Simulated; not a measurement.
# What revPBE and B3LYP cost for C2H9ClOSi

C2H9ClOSi has 14 atoms, and is taken here as neutral and with spin multiplicity 1. A geometry optimisation at the B3LYP-D4/def2-SVP level (123 basis functions) needed 3.2 min, on 4 threads of an Arm Neoverse N1. Every run below took under five minutes.

Neighbour distances at the start include: Si–Cl 2.10 Å, Si–C 1.88 Å, C–O 1.41 Å, Si–H 1.48 to 1.49 Å. No bond of normal length joins CH5ClSi and CH4O, which come within 1.97 Å. Geometry optimisation, run with an electronic-structure code. Settings: def2-SVP (123 functions); unrestricted. B3LYP-D4 took 3.2 min on 4 threads of an Arm Neoverse N1. Result: energy −906.28545 hartree, dipole 4.40 D.

Neighbour distances at the start include: Si–Cl 2.22 Å, Si–C 1.89 Å, C–O 1.47 Å, Si–H 1.50 to 1.52 Å. No bond of normal length joins CH5ClSi and CH4O, which come within 1.99 Å. Geometry optimisation, run with an electronic-structure code. Settings: 6-31G (71 functions). revPBE-D4 took 2.3 min on 1 thread of an Arm Neoverse V1. Result: energy −906.28433 hartree, dipole 2.03 D.

The B3LYP-D4/def2-SVP run was launched with `dft run input.yaml --threads 4 --pin off --max-ram 5120MiB --backend cpu --events-out ev --progress --plain --runs-dir out`.

Times are wall-clock times, each measured once on a shared host, where other jobs can slow it. The program was a development build of December 2026, and later builds may differ in speed. Unless noted, its times include a search for a lower state from other starts. The results hold for the settings shown, and need not be converged.
